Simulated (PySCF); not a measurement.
How long does ωB97X take for C10H10O2?

C10H10O2 (SMILES C=CC(=O)OCc1ccccc1) has 22 atoms, and is taken here as neutral and with spin multiplicity 1. A run at the ωB97X-D3(BJ)/ma-def2-SVP level (266 basis functions) took 39 s in PySCF, on 1 thread of an Arm Neoverse V1.

Neighbour distances: C–O 1.21 to 1.43 Å, C–C 1.33 to 1.50 Å, C–H 1.09 to 1.10 Å. Single points, run with PySCF 2.14.0 (with in-house routines). Settings: density fitting. Each one ran with 1 thread of an Arm Neoverse V1.

Method        Basis                        Energy (hartree)  HOMO–LUMO gap (eV)  Dipole (D)  Wall time
BP86-D3(BJ)   def2-SVP (218 functions)     −537.16055        3.95                1.36        50 s
ωB97X-D3(BJ)  ma-def2-SVP (266 functions)  −537.36333        10.23               1.45        39 s

No cost ratio is given, since the runs differ in settings.

Times are wall-clock times, each measured once on a shared host, where other jobs can slow it. Results belong to these settings; their convergence is not shown here.
